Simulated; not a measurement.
# C10H26GeN2: results and run times by method

C10H26GeN2 has 39 atoms, and is taken here with a charge of −1 and with spin multiplicity 2. A run at the PBE0-D4/def2-TZVP level (576 basis functions) took 12 s, on one NVIDIA H100 GPU and 2 threads of an AMD EPYC 7R13 (Zen 3). Every run below took under a minute.

Neighbour distances include: Ge–N 1.86 Å, Ge–C 1.97 Å, C–N 1.45 Å, C–C 1.53 to 1.54 Å. Single points, computed with an electronic-structure code. Settings: def2-TZVP (576 functions); unrestricted; no search from other starts; density fitting. Each run used one NVIDIA H100 GPU and 2 threads of an AMD EPYC 7R13 (Zen 3).
- PBE-D4 (started from an earlier run): 8.0 s; energy −2582.40017 hartree
- PBE0-D4: 12 s; energy −2582.52011 hartree
- ωB97M-V (started from an earlier run): 37 s; energy −2582.95404 hartree

No ratio to PBE-D4 is drawn for PBE0-D4 or ωB97M-V, because of different settings or a start from an earlier run. The highest filled level lies above zero in at least one run, where the extra charge is then held only by the finite basis.

The PBE0-D4 run was launched with `dft run in.yaml --threads 2 --pin off --events-out ev --progress --plain --max-ram 22528MiB --backend cuda --devices 0, --max-vram 18GiB`.

Times are wall-clock times, each measured once on a host shared with other jobs, which makes it rough. Other jobs may have used the GPU too. The times of the program are those of a development build of December 2026. The results hold for the settings shown, and need not be converged.
